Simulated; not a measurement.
C5F8 at 7 levels of theory: results, times and hardware

C5F8 has 13 atoms, and is taken here with a charge of −1 and with spin multiplicity 2. A run at the B2PLYP/def2-TZVPPD level took 49 s, on 8 threads of an Arm Neoverse V2. Every run below took under a minute.

Neighbour distances: C–F 1.35 to 1.39 Å, C–C 1.40 to 1.55 Å. Single points, run with an electronic-structure code. Settings: def2-TZVPPD; unrestricted. Hardware for each run: 8 threads of an Arm Neoverse V2.

Method     Energy (hartree)  Wall time  Notes
LDA        −982.97865        5.7 s
PBE-D4     −988.74227        11 s
r²SCAN-D4  −989.27389        24 s
B3LYP-D4   −989.70233        24 s
PBE0-D4    −988.72915        22 s
ωB97M-V    −989.46312        58 s
B2PLYP     −989.11139        49 s       13 frozen orbitals

No ratio to PBE-D4 is drawn for the higher levels, because of searches for a lower state.

The B2PLYP run was launched with:
    dft run input.yaml --threads 8 --pin off --max-ram 22528MiB --backend cpu --events-out ev --progress --plain --runs-dir out

Each time is the wall time of a single run on a shared host, where other jobs can slow it. The times of the program are those of a development build of December 2026. Unless noted, its times include a search for a lower state from other starts. Results belong to these settings; their convergence is not shown here.
